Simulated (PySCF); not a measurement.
# The cost of calculations on C3H5NO

C3H5NO (SMILES COC1C=N1) has 10 atoms, and is taken here as neutral and with spin multiplicity 1. An NMR calculation at the PBE0/def2-SVP level (95 basis functions) finished in 4.8 s in PySCF, on 1 thread of an Arm Neoverse V1. Every run below took under ten seconds.

Neighbour distances: C–O 1.38 to 1.42 Å, C–N 1.25 to 1.50 Å, C–C 1.45 Å, C–H 1.06 to 1.10 Å. NMR calculations, computed with PySCF 2.14.0 (with in-house routines). Settings: density fitting. Hardware for each run: 1 thread of an Arm Neoverse V1.

| Method | Basis | Mean C shielding (ppm) | Mean H shielding (ppm) | HOMO–LUMO gap (eV) | Wall time |
| --- | --- | --- | --- | --- | --- |
| PBE0 | def2-SVP (95 functions) | 103.0 | 27.04 | 6.95 | 4.8 s |
| ωB97X | cc-pVDZ (95 functions) | 108.2 | 27.02 | 11.80 | 6.4 s |

No cost ratio is given, since the runs differ in settings.

Each time is the wall time of a single run on a shared host, where other jobs can slow it. Results belong to these settings; their convergence is not shown here.
